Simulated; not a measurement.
The cost of calculations on C5H8BClO3

C5H8BClO3 (SMILES CC1=CC(C)=[O+][B-](O)(Cl)O1) has 18 atoms, and is taken here as neutral and with spin multiplicity 1. A run at the CCSD(T)/def2-TZVPP level (433 basis functions) finished in 31 s, on one NVIDIA H100 GPU and 4 threads of an AMD EPYC 7R13 (Zen 3). Every run below took under a minute.

Neighbour distances include: B–Cl 1.85 Å, C–O 1.28 Å, B–O 1.39 to 1.52 Å, C–C 1.39 to 1.48 Å. Single points, computed with an electronic-structure code. Each run used one NVIDIA H100 GPU and 4 threads of an AMD EPYC 7R13 (Zen 3).

Method     Basis                       Energy (hartree)  Correlation energy (hartree)  HOMO–LUMO gap (eV)  Dipole (D)  Wall time  Notes
BLYP-D4    def2-TZVPP (433 functions)  −906.32072        –                             3.24                –           10 s
revPBE-D4  def2-TZVPP (433 functions)  −906.25421        –                             3.30                –           15 s
B97M-V     def2-TZVPP (433 functions)  −906.26800        –                             3.91                –           11 s
r²SCAN-D4  def2-TZVPP (433 functions)  −906.16682        –                             3.72                7.10        11 s       also forces
HSE06-D4   def2-TZVPP (433 functions)  −905.75136        –                             4.68                –           7.0 s
PBE0-D4    def2-TZVPP (433 functions)  −905.78289        –                             5.46                –           9.0 s
ωB97X-V    def2-TZVPP (433 functions)  −906.22398        –                             9.86                –           4.2 s
B2PLYP     def2-TZVPP (433 functions)  −905.95217        –                             –                   –           6.0 s      14 frozen orbitals
MP2        def2-QZVPP (823 functions)  −905.09362        −1.93328                      –                   –           11 s       14 frozen orbitals
RPA@PBE    def2-TZVPP (433 functions)  −905.85865        −2.84569                      –                   –           11 s       14 frozen orbitals
CCSD(T)    def2-TZVPP (433 functions)  −905.05861        −1.93058                      –                   –           31 s       14 frozen orbitals

No ratio to BLYP-D4/def2-TZVPP is drawn for the higher levels, because of different settings or a GPU on a shared host.

The CCSD(T)/def2-TZVPP run was launched with:
    dft run in.yaml --threads 4 --pin off --events-out ev --progress --plain --max-ram 66560MiB --backend cuda --devices 0, --max-vram 37GiB

Times are wall-clock times, each measured once on a shared host, where other jobs can slow it. Other jobs may have used the GPU too. The program was a development build of December 2026, and later builds may differ in speed. Unless noted, its times include a search for a lower state from other starts. The results hold for the settings shown, and need not be converged.
